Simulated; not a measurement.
# How long does CCSD(T) take for CH9N4Nb?

CH9N4Nb has 15 atoms, and is taken here as neutral and with spin multiplicity 1. A run at the CCSD(T)/def2-SVP level (146 basis functions) finished in 2.0 min, on 2 threads of an Arm Neoverse V1. Every run below took under five minutes.

Neighbour distances include: Nb–N 1.75 to 1.99 Å, Nb–C 2.19 Å, N–N 1.35 Å, N–H 1.02 Å. Single points, computed with an electronic-structure code. Settings: core potential. Each run used 2 threads of an Arm Neoverse V1.

| Method | Basis | Energy (hartree) | Correlation energy (hartree) | Wall time | Notes |
| --- | --- | --- | --- | --- | --- |
| MP2 | def2-TZVPP (337 functions) | −318.94603 | −1.53124 | 21 s | 5 frozen orbitals |
| CCSD(T) | def2-SVP (146 functions) | −318.34236 | −1.25828 | 2.0 min | 5 frozen orbitals |

No cost ratio is given, since the runs differ in settings.

Another geometry was used too. Neighbour distances include: Nb–N 1.77 to 1.97 Å, Nb–C 2.29 Å, N–N 1.35 Å, N–H 1.02 Å. Single point, run with an electronic-structure code. Settings: def2-SVP (146 functions); no search from other starts; core potential. r²SCAN-D4 took 5.7 s on 2 threads of an Arm Neoverse V1. Result: energy −319.24847 hartree, HOMO–LUMO gap 3.87 eV.

The CCSD(T)/def2-SVP run was launched with `dft run input.yaml --threads 2 --pin off --max-ram 6090MiB --events-out events.jsonl --progress --plain --runs-dir runs`.

Each time is the wall time of a single run on a shared host, where other jobs can slow it. The program was a development build of December 2026, and later builds may differ in speed. Unless noted, its times include a search for a lower state from other starts. Results belong to these settings; their convergence is not shown here.
